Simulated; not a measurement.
# What PBE and CCSD(T) cost for Nb2O2

Nb2O2 has 4 atoms, and is taken here with a charge of −1 and with spin multiplicity 2. A run at the CCSD(T)/def2-SVPD level (114 basis functions) finished in 1.8 min, on 4 threads of an Arm Neoverse V2, building on an earlier run.

Neighbour distances: Nb–Nb 2.16 Å, Nb–O 1.95 to 2.06 Å, O–O 1.46 Å. Single points, run with an electronic-structure code. Settings: unrestricted; no search from other starts; core potential; started from an earlier run. Each one ran with 4 threads of an Arm Neoverse V2.

| Method | Basis | Energy (hartree) | Correlation energy (hartree) | Wall time | Notes |
| --- | --- | --- | --- | --- | --- |
| PBE-D4 | def2-TZVPD (160 functions) | −264.25962 | – | 11 s | also forces |
| r²SCAN-D4 | def2-TZVPD (160 functions) | −264.32548 | – | 20 s |  |
| BHLYP-D4 | def2-TZVPD (160 functions) | −264.00936 | – | 13 s |  |
| PBE0-D4 | def2-TZVPD (160 functions) | −264.14266 | – | 11 s |  |
| PBE-QIDH | def2-TZVPD (160 functions) | −263.92837 | – | 11 s | 2 frozen orbitals |
| CCSD(T) | def2-SVPD (114 functions) | −263.17886 | −1.03002 | 1.8 min | 2 frozen orbitals |

No ratio to PBE-D4/def2-TZVPD is drawn for the higher levels, since the runs differ in settings. The highest filled level lies above zero in at least one run, where the extra charge is then held only by the finite basis. ⟨S²⟩ of the unrestricted determinant reaches 3.16, against 0.75 for a pure spin state. The T1 diagnostic reaches 0.082, so coupled cluster is less dependable here than usual.

The CCSD(T)/def2-SVPD run was launched with `dft run in.yaml --threads 4 --pin off --events-out ev --progress --plain --max-ram 3916MiB`.

Each time is the wall time of a single run on a shared host, where other jobs can slow it. The times of the program are those of a development build of December 2026. The results hold for the settings shown, and need not be converged.
